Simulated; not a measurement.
# C3H4CaLi at 2 levels of theory: results, times and hardware

C3H4CaLi (SMILES [Li]12<-[CH2]3[Ca]4<-[CH2]1[C]234) has 9 atoms, and is taken here as neutral and with spin multiplicity 2. A run at the CCSD(T)/def2-SVP level (95 basis functions) finished in 28 s, on 2 threads of an Arm Neoverse V1. Every run below took under a minute.

Neighbour distances: Ca–C 2.25 to 2.83 Å, C–C 1.40 Å, Li–C 1.97 to 2.07 Å, C–H 1.10 to 1.12 Å. Single points, computed with an electronic-structure code. Settings: unrestricted. Each run used 2 threads of an Arm Neoverse V1.

| Method | Basis | Energy (hartree) | Correlation energy (hartree) | Wall time | Notes |
| --- | --- | --- | --- | --- | --- |
| MP2 | def2-TZVPP (204 functions) | −800.86092 | −0.74993 | 11 s | 8 frozen orbitals |
| CCSD(T) | def2-SVP (95 functions) | −800.49132 | −0.60150 | 28 s | 8 frozen orbitals |

No cost ratio is given, since the runs differ in settings.

The CCSD(T)/def2-SVP run was launched with `dft run input.yaml --threads 2 --pin off --max-ram 4350MiB --events-out events.jsonl --progress --plain --runs-dir runs`.

Times are wall-clock times, each measured once on a shared host, where other jobs can slow it. The times of the program are those of a development build of December 2026. Unless noted, its times include a search for a lower state from other starts. Results belong to these settings; their convergence is not shown here.
